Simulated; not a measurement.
The cost of calculations on ZrF2

The system is a crystal of composition ZrF2. A run at the r²SCAN level (3 atoms, 12×12×6 k mesh) took 14 s, on 1 thread of an Arm Neoverse V2.

Cell: 3 atoms, space group P-6m2, edges of 3.093, 3.093 and 6.254 Å, angles of 90°, 90° and 120°, 17.27 Å³ per atom. Single points with forces and stress, computed with an electronic-structure code. Settings: a 12×12×6 k mesh; no spin polarisation. Each one ran with 1 thread of an Arm Neoverse V2.

Method  Basis        Gap (eV)  Pressure (GPa)  Largest force (eV/Å)  Wall time  Notes
PBE     PAW, 420 eV  1.40      0.0             0.000                 42 s       also bands on a path, DOS, Bader charges, populations and fields on a grid
r²SCAN  PAW, 500 eV  1.78      −2.2            0.231                 14 s

No ratio is drawn from the two times, since the runs differ in settings.

The r²SCAN run was launched with:
    dft run input.yaml --threads 1 --pin off --max-ram 2560MiB --backend cpu --events-out ev --progress --plain --runs-dir out

Each time is the wall time of a single run on a host shared with other jobs, which makes it rough. The program was a development build of December 2026, and later builds may differ in speed. Gaps are read on the k mesh, which can miss the band edges. The results hold for the settings shown, and need not be converged.
